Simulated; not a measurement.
# C3H7NO3S: results and run times by method

C3H7NO3S (SMILES COS(=O)CC(N)=O) has 15 atoms, and is taken here as neutral and with spin multiplicity 1. A run at the CCSD(T)/def2-SVP level (151 basis functions) needed 50 s, on 4 threads of an Arm Neoverse V1. Every run below took under a minute.

Neighbour distances include: S–O 1.49 to 1.67 Å, C–S 1.81 Å, C–O 1.21 to 1.42 Å, C–N 1.35 Å. Single points, computed with an electronic-structure code. Each one ran with 4 threads of an Arm Neoverse V1.

| Method | Basis | Energy (hartree) | Correlation energy (hartree) | Wall time | Notes |
| --- | --- | --- | --- | --- | --- |
| MP2 | def2-TZVPP (357 functions) | −795.99393 | −1.60081 | 11 s | 12 frozen orbitals |
| CCSD(T) | def2-SVP (151 functions) | −795.11099 | −1.36306 | 50 s | 12 frozen orbitals |

No cost ratio is given, since the runs differ in settings.

Another geometry was used too. Neighbour distances include: S–O 1.46 to 1.68 Å, C–S 1.85 Å, C–O 1.21 to 1.41 Å, C–N 1.35 Å. Single point, run with an electronic-structure code. Settings: def2-SVP (151 functions); no search from other starts. r²SCAN-D4 took 2.1 s on 4 threads of an Arm Neoverse V1. Result: energy −796.44736 hartree.

The CCSD(T)/def2-SVP run was launched with `dft run input.yaml --threads 4 --pin off --max-ram 7830MiB --events-out events.jsonl --progress --plain --runs-dir runs`.

Times are wall-clock times, each measured once on a host shared with other jobs, which makes it rough. The times of the program are those of a development build of December 2026. Unless noted, its times include a search for a lower state from other starts. The results hold for the settings shown, and need not be converged.
